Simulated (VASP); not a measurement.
# How long does r²SCAN take for Cs2ScAgBr6?

The system is a crystal of composition Cs2ScAgBr6. A run at the r²SCAN level (10 atoms, 3×3×3 k mesh) needed 6.7 min in VASP, with 1 MPI rank on an AMD EPYC (Zen 5). Every run below took under ten minutes.

Cell: 10 atoms, space group Fm-3m, edges of 7.894 Å, angles of 60°, 34.79 Å³ per atom. Single points with forces and stress, run with VASP 6.6.1. Settings: no spin polarisation. Each run used 1 MPI rank on an AMD EPYC (Zen 5).

| Method | Basis | k mesh | Gap (eV) | Pressure (GPa) | Largest force (eV/Å) | Wall time |
| --- | --- | --- | --- | --- | --- | --- |
| PBEsol | PAW (Ag, Br, Cs_sv, Sc_sv), 500 eV | 4×4×4 | 2.68 | −1.9 | 0.005 | 3.2 min |
| r²SCAN | PAW (Ag, Br, Cs_sv, Sc_sv), 550 eV | 3×3×3 | 3.37 | −0.9 | 0.000 | 6.7 min |

No ratio is drawn from the two times, since the runs differ in settings. The time of r²SCAN includes a first step with PBE, which took 1.8 min.

Each step of the r²SCAN run was launched with `mpirun -np 1 vasp_std > vasp.out`.

Times are wall-clock times, each measured once on a host shared with other jobs, which makes it rough. Gaps are read on the k mesh, which can miss the band edges. Results belong to these settings; their convergence is not shown here.
